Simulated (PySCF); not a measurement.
Lu2H6 at 3 levels of theory: results, times and hardware

Lu2H6 has 8 atoms, and is taken here as neutral and with spin multiplicity 1. A run at the CAM-B3LYP level (96 basis functions) needed 6.9 s in PySCF, on 2 threads of an Arm Neoverse V2, building on an earlier run.

Neighbour distances: Lu–Lu 3.43 Å, Lu–H 1.95 to 2.12 Å. Single points with forces, run with PySCF 2.14.0. Settings: Lu lcecp-1-SVP with ECP60, H def2-SVP (96 functions); density fitting; 14 f electrons in the core, outside the multiplicity; started from an earlier run. Each run used 2 threads of an Arm Neoverse V2.

Method     Energy (hartree)  HOMO–LUMO gap (eV)  Wall time
PBE        −83.47759         3.13                5.6 s
revPBE     −83.55898         3.25                5.6 s
CAM-B3LYP  −83.43927         7.36                6.9 s

No ratio to PBE is drawn for CAM-B3LYP, because of a start from an earlier run.

The CAM-B3LYP run was launched with:
    OMP_NUM_THREADS=2 python run.py

Times are wall-clock times, each measured once on a host shared with other jobs, which makes it rough. The results hold for the settings shown, and need not be converged.
